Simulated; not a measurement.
# How long does r²SCAN take for C4H6Cl2O?

C4H6Cl2O (SMILES COC(Cl)=CCCl) has 13 atoms, and is taken here as neutral and with spin multiplicity 1. A run at the r²SCAN-D4/def2-SVP level (136 basis functions) took 2.1 s, on 4 threads of an Arm Neoverse V1. Every run below took under ten seconds.

Neighbour distances: C–Cl 1.74 to 1.81 Å, C–O 1.34 to 1.41 Å, C–C 1.33 to 1.48 Å, C–H 1.08 to 1.09 Å. Single points, run with an electronic-structure code. Each one ran with 4 threads of an Arm Neoverse V1.

| Method | Basis | Energy (hartree) | Wall time | Notes |
| --- | --- | --- | --- | --- |
| r²SCAN-D4 | def2-SVP (136 functions) | −1150.97417 | 2.1 s | no search from other starts |
| HF | STO-3G (49 functions) | −1136.07492 | 0.20 s |  |

No cost ratio is given, since the runs differ in settings.

The r²SCAN-D4/def2-SVP run was launched with `dft run input.yaml --threads 4 --pin off --max-ram 7830MiB --events-out events.jsonl --progress --plain --runs-dir runs`.

Times are wall-clock times, each measured once on a shared host, where other jobs can slow it. The program was a development build of December 2026, and later builds may differ in speed. Unless noted, its times include a search for a lower state from other starts. The results hold for the settings shown, and need not be converged.
